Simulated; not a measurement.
# WN2H4SO at 2 levels of theory: results, times and hardware

WN2H4SO has 9 atoms, and is taken here with a charge of −1 and with spin multiplicity 2. A run at the RPA@PBE/def2-SVPD level (157 basis functions) finished in 27 s, on 4 threads of an Arm Neoverse V2.

Neighbour distances: W–S 2.15 Å, W–O 1.70 Å, W–N 1.94 Å, N–H 1.02 Å. Single point, run with an electronic-structure code. Settings: def2-TZVPD (239 functions); unrestricted; no search from other starts; core potential. PBE0 took 14 s on 2 threads of an Arm Neoverse V1. Result: energy −652.35529 hartree.

Another geometry was used too. Neighbour distances: W–S 2.68 Å, W–O 2.13 Å, W–N 2.42 Å, N–H 1.26 Å. The geometry need not be a minimum. Single point, run with an electronic-structure code. Settings: def2-SVPD (157 functions); unrestricted; core potential. RPA@PBE (8 frozen orbitals) took 27 s on 4 threads of an Arm Neoverse V2. Result: energy −651.11875 hartree, correlation energy −1.75057 hartree.

The RPA@PBE/def2-SVPD run was launched with `dft run in.yaml --threads 4 --pin off --events-out ev --progress --plain --max-ram 10444MiB`.

Each time is the wall time of a single run on a shared host, where other jobs can slow it. The program was a development build of December 2026, and later builds may differ in speed. Unless noted, its times include a search for a lower state from other starts. The results hold for the settings shown, and need not be converged.
